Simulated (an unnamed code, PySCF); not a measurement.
C3H5O: results and run times by method

C3H5O (SMILES C=C(C)[O-]) has 9 atoms, and is taken here with a charge of −1 and with spin multiplicity 1.

Neighbour distances: C–O 1.30 Å, C–C 1.38 to 1.54 Å, C–H 1.09 to 1.10 Å. Single points, computed with PySCF 2.14.0. Each run used 1 thread of an Intel Xeon at 2.5 GHz (Skylake/Cascade Lake).

Method       Basis                    Energy (hartree)  Correlation energy (hartree)  HOMO–LUMO gap (eV)  Wall time  Notes
G₀W₀@PW6B95  DZVP2 (81 functions)     –                 –                             10.47               42 s
CCSD(T)      pcSseg-1 (93 functions)  −191.99344        −0.68435                      –                   52 s       4 frozen orbitals

No ratio is drawn from the two times, since the runs differ in settings. The GW gap is that between quasiparticle levels.

Another geometry was used too. Neighbour distances: C–O 1.27 Å, C–C 1.39 to 1.54 Å, C–H 1.09 to 1.10 Å. Single points, computed with PySCF 2.14.0 (with in-house routines). Settings: ma-def2-TZVP (170 functions); density fitting. Hardware for each run: 1 thread of an AMD EPYC 7B13 (Zen 3).

Method       Energy (hartree)  HOMO–LUMO gap (eV)  Wall time
BLYP-D3(BJ)  −192.57815        1.81                12 s
TPSS-D3(BJ)  −192.66826        1.97                16 s
PBE0-D3(BJ)  −192.40780        3.32                4.2 s

At the same numerical settings on the same kind of machine, PBE0-D3(BJ) took about 0.34 times as long as BLYP-D3(BJ). A ratio under one can come from fewer iterations or a quieter host. No ratio to BLYP-D3(BJ) is drawn for TPSS-D3(BJ), since the runs differ in settings. The highest filled level lies above zero in at least one run, where the extra charge is then held only by the finite basis.

Another geometry was used too. Neighbour distances: C–O 1.27 Å, C–C 1.38 to 1.54 Å, C–H 1.09 to 1.10 Å. Single points, run with the unnamed code. Hardware for each run: 2 threads of an AMD EPYC 9R45 (Zen 5).

Method   Basis                        Energy (hartree)  Correlation energy (hartree)  HOMO–LUMO gap (eV)  Notes
PBE0     def2-TZVPD (196 functions)   −192.40279        –                             3.96                also forces
MP2      def2-TZVPPD (236 functions)  −192.18524        −0.76101                      –                   4 frozen orbitals
CCSD(T)  def2-SVPD (123 functions)    −191.91107        −0.69836                      –                   4 frozen orbitals

No ratio to PBE0/def2-TZVPD is drawn for MP2/def2-TZVPPD or CCSD(T)/def2-SVPD, since the runs differ in settings. The highest filled level lies above zero in at least one run, where the extra charge is then held only by the finite basis.

The CCSD(T)/def2-SVPD run was launched with:
    dft run input.yaml --threads 2 --pin off --max-ram 4350MiB --events-out events.jsonl --progress --plain --runs-dir runs

Each time is the wall time of a single run on a host shared with other jobs, which makes it rough. The unnamed code was a development build of December 2026. Results belong to these settings; their convergence is not shown here.
